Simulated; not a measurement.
# The cost of calculations on Sn2O4

Sn2O4 has 6 atoms, and is taken here with a charge of +1 and with spin multiplicity 4, which need not be its ground state. A run at the CCSD(T)/def2-SVP level (108 basis functions) took 31 s, on 4 threads of an Intel Xeon Platinum 8581C (Emerald Rapids), building on an earlier run. Every run below took under a minute.

Neighbour distances: Sn–O 2.01 to 2.27 Å, O–O 1.36 Å. Single points, computed with an electronic-structure code. Settings: unrestricted; no search from other starts. Hardware for each run: 4 threads of an Intel Xeon Platinum 8581C (Emerald Rapids).

| Method | Basis | Energy (hartree) | Correlation energy (hartree) | Wall time | Notes |
| --- | --- | --- | --- | --- | --- |
| PBE-D4 | def2-TZVP (224 functions) | −728.91188 | – | 2.5 s | core potential; started from an earlier run |
| r²SCAN-D4 | def2-TZVP (224 functions) | −729.20162 | – | 4.9 s | core potential; started from an earlier run |
| HF | STO-3G (74 functions) | −12221.72388 | – | 1.4 s |  |
| B3LYP-D4 | def2-TZVP (224 functions) | −729.32101 | – | 5.0 s | core potential; started from an earlier run |
| PBE0-D4 | def2-TZVP (224 functions) | −728.86021 | – | 14 s | core potential; started from an earlier run |
| ωB97X-V | def2-TZVP (224 functions) | −728.99548 | – | 10 s | core potential; started from an earlier run |
| MP2 | def2-TZVP (224 functions) | −727.29398 | −1.48644 | 6.0 s | 12 frozen orbitals; core potential; started from an earlier run |
| CCSD(T) | def2-SVP (108 functions) | −726.35594 | −0.95085 | 31 s | 12 frozen orbitals; core potential; started from an earlier run |

No ratio to PBE-D4/def2-TZVP is drawn for the higher levels, because of different settings or a start from an earlier run. ⟨S²⟩ of the unrestricted determinant reaches 4.70, against 3.75 for a pure spin state.

The CCSD(T)/def2-SVP run was launched with `dft run in.yaml --threads 4 --pin off --events-out ev --progress --plain --max-ram 4787MiB`.

Each time is the wall time of a single run on a host shared with other jobs, which makes it rough. The program was a development build of December 2026, and later builds may differ in speed. Results belong to these settings; their convergence is not shown here.
